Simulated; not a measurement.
# What PBE and MP2 cost for C8Ta

C8Ta has 9 atoms, and is taken here with a charge of +1 and with spin multiplicity 3, which need not be its ground state. A run at the MP2/def2-TZVP level (288 basis functions) finished in 15 s, on 4 threads of an Arm Neoverse V2, building on an earlier run. Every run below took under five minutes.

Neighbour distances: Ta–C 2.01 to 2.99 Å, C–C 1.28 to 1.33 Å. Single points, run with an electronic-structure code. Settings: def2-TZVP (288 functions); unrestricted; no search from other starts; core potential; started from an earlier run. Each run used 4 threads of an Arm Neoverse V2.

| Method | Energy (hartree) | Correlation energy (hartree) | Wall time | Notes |
| --- | --- | --- | --- | --- |
| PBE-D4 | −361.01192 | – | 19 s |  |
| r²SCAN-D4 | −361.19166 | – | 53 s |  |
| BHLYP-D4 | −361.00259 | – | 75 s |  |
| PBE0-D4 | −360.93528 | – | 34 s |  |
| r²SCANh-D4 | −361.13984 | – | 59 s |  |
| MP2 | −360.09717 | −1.22266 | 15 s | 8 frozen orbitals |

No ratio to PBE-D4 is drawn for the higher levels, because of a start from an earlier run. ⟨S²⟩ of the unrestricted determinant reaches 5.05, against 2.00 for a pure spin state.

The MP2 run was launched with `dft run in.yaml --threads 4 --pin off --events-out ev --progress --plain --max-ram 4787MiB`.

Each time is the wall time of a single run on a host shared with other jobs, which makes it rough. The program was a development build of December 2026, and later builds may differ in speed. The results hold for the settings shown, and need not be converged.
